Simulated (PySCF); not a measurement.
# C4N4Ta at 4 levels of theory: results, times and hardware

C4N4Ta has 9 atoms, and is taken here with a charge of −1 and with spin multiplicity 3, which need not be its ground state. A run at the r²SCAN level (144 basis functions) took 8.3 s in PySCF, on 4 threads of an AMD EPYC 9R45 (Zen 5), building on an earlier run. Every run below took under ten seconds.

Neighbour distances: Ta–N 2.06 Å, C–N 1.19 Å. Single points with forces, run with PySCF 2.14.0. Settings: Ta def2-SVP with ECP60, N def2-SVP, C def2-SVP (144 functions); unrestricted; density fitting; started from an earlier run. Hardware for each run: 4 threads of an AMD EPYC 9R45 (Zen 5).

| Method | Energy (hartree) | Wall time |
| --- | --- | --- |
| BP86 | −428.31236 | 5.2 s |
| revPBE | −428.18343 | 5.2 s |
| r²SCAN | −428.03057 | 8.3 s |
| HF | −425.49219 | 2.7 s |

No ratio to BP86 is drawn for r²SCAN, because of a start from an earlier run.

The r²SCAN run was launched with `OMP_NUM_THREADS=4 python run.py`.

Times are wall-clock times, each measured once on a host shared with other jobs, which makes it rough. Results belong to these settings; their convergence is not shown here.
